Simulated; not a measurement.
MoI4 at 3 levels of theory: results, times and hardware

MoI4 has 5 atoms, and is taken here with a charge of −1 and with spin multiplicity 2. A run at the PBE0-D4/def2-TZVPD level (276 basis functions) took 93 s, on 4 threads of an Intel Xeon Platinum 8375C (Ice Lake). Every run below took under five minutes.

Neighbour distances: Mo–I 2.59 Å. Single points, computed with an electronic-structure code. Settings: def2-TZVPD (276 functions); unrestricted; no search from other starts; core potential. Each run used 4 threads of an Intel Xeon Platinum 8375C (Ice Lake).

Method     Energy (hartree)  Wall time  Notes
PBE-D4     −1259.31342       54 s       started from an earlier run
r²SCAN-D4  −1259.82719       54 s       started from an earlier run
PBE0-D4    −1259.37479       93 s

No ratio to PBE-D4 is drawn for r²SCAN-D4 or PBE0-D4, because of different settings or a start from an earlier run. The highest filled level lies above zero in at least one run, where the extra charge is then held only by the finite basis. ⟨S²⟩ of the unrestricted determinant reaches 1.31, against 0.75 for a pure spin state.

The PBE0-D4 run was launched with:
    dft run in.yaml --threads 4 --pin off --events-out ev --progress --plain --max-ram 8704MiB

Each time is the wall time of a single run on a shared host, where other jobs can slow it. The times of the program are those of a development build of December 2026. The results hold for the settings shown, and need not be converged.
